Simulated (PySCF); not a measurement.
# What KT3 and PBE0 cost for C4H6O2

C4H6O2 (SMILES O=C(O)C1CC1) has 12 atoms, and is taken here as neutral and with spin multiplicity 1. An NMR calculation at the PBE0/pcSseg-2 level (300 basis functions) finished in 24 s in PySCF, on 2 threads of an Intel Xeon Platinum 8488C (Sapphire Rapids). Every run below took under a minute.

Neighbour distances: C–O 1.20 to 1.34 Å, C–C 1.47 to 1.51 Å, O–H 0.97 Å, C–H 1.08 Å. NMR calculations, computed with PySCF 2.14.0 (with in-house routines). Settings: pcSseg-2 (300 functions); density fitting. Each run used 2 threads of an Intel Xeon Platinum 8488C (Sapphire Rapids).
- KT3: 29 s; mean C shielding 131.1 ppm, mean H shielding 29.79 ppm, HOMO–LUMO gap 5.76 eV
- B97-2: 22 s; mean C shielding 130.2 ppm, mean H shielding 29.77 ppm, HOMO–LUMO gap 7.95 eV
- PBE0 (also field gradients): 24 s; mean C shielding 130.0 ppm, mean H shielding 29.65 ppm, HOMO–LUMO gap 8.32 eV
- ωB97X-D: 29 s; mean C shielding 129.6 ppm, mean H shielding 29.75 ppm, HOMO–LUMO gap 12.11 eV

With matching settings and hardware, ωB97X-D took about as long as KT3. No ratio to KT3 is drawn for PBE0, since the runs differ in settings.

Times are wall-clock times, each measured once on a host shared with other jobs, which makes it rough. Results belong to these settings; their convergence is not shown here.
